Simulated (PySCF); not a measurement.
What PW91 and PBE0 cost for C3H9NOSi

C3H9NOSi (SMILES CN(C)C(=O)[SiH3]) has 15 atoms, and is taken here as neutral and with spin multiplicity 1. An NMR calculation at the PBE0/pcSseg-1 level (154 basis functions) needed 16 s in PySCF, on 1 thread of an AMD EPYC 7B13 (Zen 3). Every run below took under a minute.

Neighbour distances include: Si–C 1.92 Å, C–O 1.23 Å, C–N 1.35 to 1.45 Å, Si–H 1.45 to 1.47 Å. NMR calculations, computed with PySCF 2.14.0 (with in-house routines). Settings: density fitting.

Method  Basis                      Mean C shielding (ppm)  Mean H shielding (ppm)  HOMO–LUMO gap (eV)  Wall time  Hardware                         Notes
PW91    pcSseg-1 (154 functions)   99.4                    28.08                   4.54                21 s       1 thread, Arm Neoverse N1        continuum solvent, dimethylsulfoxide
revPBE  6-31++G** (166 functions)  117.9                   28.38                   4.37                36 s       1 thread, Arm Neoverse N1        also field gradients and a triplet excitation
PBE0    pcSseg-1 (154 functions)   103.3                   28.26                   6.87                16 s       1 thread, AMD EPYC 7B13 (Zen 3)  also field gradients

No ratio to PW91/pcSseg-1 is drawn for PBE0/pcSseg-1, since the runs differ in hardware and settings.

Each time is the wall time of a single run on a shared host, where other jobs can slow it. The results hold for the settings shown, and need not be converged.
